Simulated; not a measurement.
# Timings for AlBSiH5: PBE, CCSD(T) and more

AlBSiH5 (SMILES [AlH2][B][SiH3]) has 8 atoms, and is taken here as neutral and with spin multiplicity 2. A run at the CCSD(T)/def2-TZVPP level (185 basis functions) took 6.1 min, on 2 threads of an Arm Neoverse V2. Every run below took under ten minutes.

Neighbour distances: B–Si 1.98 Å, Al–B 2.05 Å, Si–H 1.49 Å, Al–H 1.59 Å. Single points, computed with an electronic-structure code. Settings: def2-TZVPP (185 functions); unrestricted. Hardware for each run: 2 threads of an Arm Neoverse V2.

| Method | Energy (hartree) | Correlation energy (hartree) | Wall time | Notes |
| --- | --- | --- | --- | --- |
| PBE-D4 | −559.33854 | – | 3.7 s |  |
| r²SCAN-D4 | −559.60295 | – | 11 s |  |
| B3LYP-D4 | −559.74270 | – | 4.7 s |  |
| PBE0-D4 | −559.40182 | – | 4.8 s |  |
| ωB97M-V | −559.60501 | – | 29 s |  |
| CCSD(T) | −558.71563 | −0.34290 | 6.1 min | 11 frozen orbitals |

No ratio to PBE-D4 is drawn for the higher levels, because of different settings or searches for a lower state.

The CCSD(T) run was launched with `dft run in.yaml --threads 2 --pin off --events-out ev --progress --plain --max-ram 4352MiB`.

Times are wall-clock times, each measured once on a host shared with other jobs, which makes it rough. The program was a development build of December 2026, and later builds may differ in speed. Unless noted, its times include a search for a lower state from other starts. The results hold for the settings shown, and need not be converged.
